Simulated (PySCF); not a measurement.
How long does PBE0 take for CuBrCl?

CuBrCl has 3 atoms, and is taken here with a charge of +1 and with spin multiplicity 1. A run at the PBE0-D3(BJ)/def2-SVPD level (102 basis functions) finished in 2.5 s in PySCF, on 1 thread of an Arm Neoverse V1. Every run below took under a minute.

Neighbour distances: Cu–Br 2.48 Å, Br–Cl 2.24 Å, Cu–Cl 2.39 Å. Single points, computed with PySCF 2.14.0 (with in-house routines). Settings: density fitting. Each run used 1 thread of an Arm Neoverse V1.

Method        Basis                      Energy (hartree)  HOMO–LUMO gap (eV)  Wall time
BP86-D3(BJ)   def2-TZVP (130 functions)  −4675.17478       1.49                11 s
PBE-D3(BJ)    def2-TZVP (130 functions)  −4673.78305       1.48                11 s
TPSS-D3(BJ)   def2-TZVP (130 functions)  −4674.56162       1.52                13 s
PBE0-D3(BJ)   def2-SVPD (102 functions)  −4673.20434       3.69                2.5 s
ωB97X-D3(BJ)  def2-TZVP (130 functions)  −4674.47961       8.52                5.1 s

No ratio to PBE-D3(BJ)/def2-TZVP is drawn for TPSS-D3(BJ)/def2-TZVP, PBE0-D3(BJ)/def2-SVPD or ωB97X-D3(BJ)/def2-TZVP, because of different settings or possibly different loads on the hosts.

Times are wall-clock times, each measured once on a host shared with other jobs, which makes it rough. Results belong to these settings; their convergence is not shown here.
